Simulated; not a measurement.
# How long does HSE06 take for Ba8Zr7FeO24?

The system is a supercell of composition Ba8Zr7FeO24 with a charge of −2 per cell. A run at the HSE06 level (40 atoms, 1×1×1 shifted k mesh) needed 2.3 min, on 7 threads of an Arm Neoverse V2. Every run below took under five minutes.

Starting cell: 40 atoms, edges of 8.362 Å, angles of 90°, 14.62 Å³ per atom. Relaxation of the atoms, run with an electronic-structure code. Further output: populations. Settings: plane waves to 420 eV with PAW; a 1×1×1 shifted k mesh; spin-polarised; symmetry off. PBEsol took 11 s on one NVIDIA GB200 GPU and 8 threads of an Arm Neoverse V2. Result: gap 0.19 eV, net moment 4.00 μB.

Cell: 40 atoms, edges of 8.362 Å, angles of 90°, 14.62 Å³ per atom. Its atoms' positions may differ from those above. Single point with forces, populations and analysis of states, run with an electronic-structure code. Settings: plane waves to 420 eV with PAW; a 1×1×1 shifted k mesh; no spin polarisation; symmetry off. HSE06 took 2.3 min on 7 threads of an Arm Neoverse V2. Result: gap 3.42 eV, largest force 0.762 eV/Å.

The forces show that the atoms are well away from equilibrium.

The HSE06 run was launched with `dft run in.yaml --threads 7 --pin off --max-ram 13300MiB --runs-dir r --events-out ev --progress --plain`.

Each time is the wall time of a single run on a shared host, where other jobs can slow it. Other jobs may have used the GPU too. The program was a development build of December 2026, and later builds may differ in speed. With spin, its times can include a search for a lower state. Gaps lie between the cell's highest filled and lowest empty level on the k mesh. The 1×1×1 mesh is coarse, and a denser one would cost more. The results hold for the settings shown, and need not be converged.
